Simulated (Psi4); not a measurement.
# How long does MP2 take for GePH4?

GePH4 (SMILES [PH2][GeH2]) has 6 atoms, and is taken here as neutral and with spin multiplicity 4, which need not be its ground state. A run at the MP2/aug-cc-pVDZ level (99 basis functions) finished in 24 s in Psi4, on 1 thread of an Intel Xeon Platinum 8488C (Sapphire Rapids). Every run below took under a minute.

Neighbour distances: Ge–P 2.31 Å, Ge–H 1.56 to 1.57 Å, P–H 1.39 Å. Single points, computed with Psi4 1.11. Settings: aug-cc-pVDZ (99 functions); unrestricted. Hardware for each run: 1 thread of an Intel Xeon Platinum 8488C (Sapphire Rapids).
- HF (also forces): 50 s; energy −2418.16159 hartree, dipole 2.46 D
- MP2 (14 frozen orbitals): 24 s; energy −2418.38628 hartree, correlation energy −0.22469 hartree

No cost ratio is given, since the runs differ in settings.

The MP2 run was launched with `psi4 job.dat job.out -n 1`.

Each time is the wall time of a single run on a host shared with other jobs, which makes it rough. Results belong to these settings; their convergence is not shown here.
